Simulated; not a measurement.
# As6: results and run times by method

As6 has 6 atoms, and is taken here as neutral and with spin multiplicity 1. A run at the RPA@PBE/def2-TZVP level (288 basis functions) took 9.5 s, on 4 threads of an Intel Xeon 6975P-C (Granite Rapids), building on an earlier run.

Neighbour distances: As–As 2.50 to 2.55 Å. Single points, run with an electronic-structure code. Settings: no search from other starts. Each run used 4 threads of an Intel Xeon 6975P-C (Granite Rapids).

| Method | Basis | Energy (hartree) | Correlation energy (hartree) | HOMO–LUMO gap (eV) | Wall time | Notes |
| --- | --- | --- | --- | --- | --- | --- |
| PBE-D4 | def2-TZVP (288 functions) | −13413.44434 | – | 2.00 | 3.4 s | started from an earlier run |
| r²SCAN-D4 | def2-TZVP (288 functions) | −13415.36410 | – | 2.25 | 8.5 s | started from an earlier run; also forces |
| HF | 6-31G (162 functions) | −13403.11804 | – | 7.99 | 3.6 s |  |
| B3LYP-D4 | 6-31G (162 functions) | −13413.46144 | – | 3.17 | 3.8 s |  |
| LC-ωPBE | def2-TZVP (288 functions) | −13413.52429 | – | 7.69 | 7.0 s | started from an earlier run |
| PBE0-D4 | def2-TZVP (288 functions) | −13413.80517 | – | 3.54 | 14 s | started from an earlier run |
| PBE-QIDH | def2-TZVP (288 functions) | −13411.84387 | – | – | 17 s | 54 frozen orbitals; started from an earlier run |
| MP2 | def2-TZVP (288 functions) | −13406.87100 | −1.56596 | – | 16 s | 54 frozen orbitals; started from an earlier run |
| RPA@PBE | def2-TZVP (288 functions) | −13407.43322 | −2.25729 | – | 9.5 s | 54 frozen orbitals; started from an earlier run |

At the same numerical settings on the same kind of machine, B3LYP-D4/6-31G took about 1.1 times as long as HF/6-31G. No ratio to HF/6-31G is drawn for the other higher levels, since the runs differ in settings.

The RPA@PBE/def2-TZVP run was launched with `dft run in.yaml --threads 4 --pin off --events-out ev --progress --plain --max-ram 8704MiB`.

Each time is the wall time of a single run on a host shared with other jobs, which makes it rough. The times of the program are those of a development build of December 2026. Results belong to these settings; their convergence is not shown here.
